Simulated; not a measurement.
CH3FGeO: results and run times by method

CH3FGeO has 7 atoms, and is taken here with a charge of −1 and with spin multiplicity 2. A run at the CCSD(T)/def2-SVP level (89 basis functions) needed 43 s, on 1 thread of an Arm Neoverse V1. Every run below took under a minute.

Neighbour distances: Ge–F 1.84 Å, Ge–O 1.90 Å, C–O 1.38 Å, C–H 1.11 to 1.12 Å. Single points, computed with an electronic-structure code. Settings: def2-SVP (89 functions); unrestricted. Each run used 1 thread of an Arm Neoverse V1.

Method   Energy (hartree)  Correlation energy (hartree)  Wall time  Notes
PBE      −2291.06175       –                             3.6 s
SVWN5    −2286.91756       –                             1.7 s
r²SCAN   −2291.49390       –                             8.7 s
HF       −2288.88519       –                             2.0 s
B3LYP    −2291.65091       –                             5.1 s
PBE0-D4  −2291.12240       –                             5.1 s
ωB97M-V  −2291.41599       –                             23 s
MP2      −2289.60816       −0.72298                      2.3 s      12 frozen orbitals
CCSD(T)  −2289.64650       −0.76132                      43 s       12 frozen orbitals

No ratio to PBE is drawn for the higher levels, because of different settings or searches for a lower state. MP2 gives 95 % of the correlation energy of CCSD(T).

The CCSD(T) run was launched with:
    dft run run.yaml --threads 1 --pin off --max-ram 3480MiB --events-out events.jsonl --progress --plain --runs-dir runs

Times are wall-clock times, each measured once on a shared host, where other jobs can slow it. The program was a development build of December 2026, and later builds may differ in speed. Unless noted, its times include a search for a lower state from other starts. Results belong to these settings; their convergence is not shown here.
